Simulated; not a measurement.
# What HF and r²SCAN cost for CH4OSSi

CH4OSSi (SMILES CS.[O+]#[Si-]) has 8 atoms, and is taken here as neutral and with spin multiplicity 1. A run at the r²SCAN-D4/def2-SVP level (84 basis functions) needed 2.1 s, on 2 threads of an Intel Xeon at 2.5 GHz (Skylake/Cascade Lake). Every run below took under ten seconds.

Neighbour distances: C–S 1.82 Å, Si–O 1.51 Å, S–H 1.34 Å, C–H 1.09 Å. No bond of normal length joins CH4S and SiO, which come within 3.03 Å. Single points, computed with an electronic-structure code. Each run used 2 threads of an Intel Xeon at 2.5 GHz (Skylake/Cascade Lake).

| Method | Basis | Energy (hartree) | Wall time | Notes |
| --- | --- | --- | --- | --- |
| r²SCAN-D4 | def2-SVP (84 functions) | −802.98607 | 2.1 s | no search from other starts |
| HF | STO-3G (32 functions) | −792.29170 | 0.35 s |  |

No ratio is drawn from the two times, since the runs differ in settings.

The r²SCAN-D4/def2-SVP run was launched with `dft run input.yaml --threads 2 --pin off --max-ram 4350MiB --events-out events.jsonl --progress --plain --runs-dir runs`.

Times are wall-clock times, each measured once on a host shared with other jobs, which makes it rough. The program was a development build of December 2026, and later builds may differ in speed. Unless noted, its times include a search for a lower state from other starts. Results belong to these settings; their convergence is not shown here.
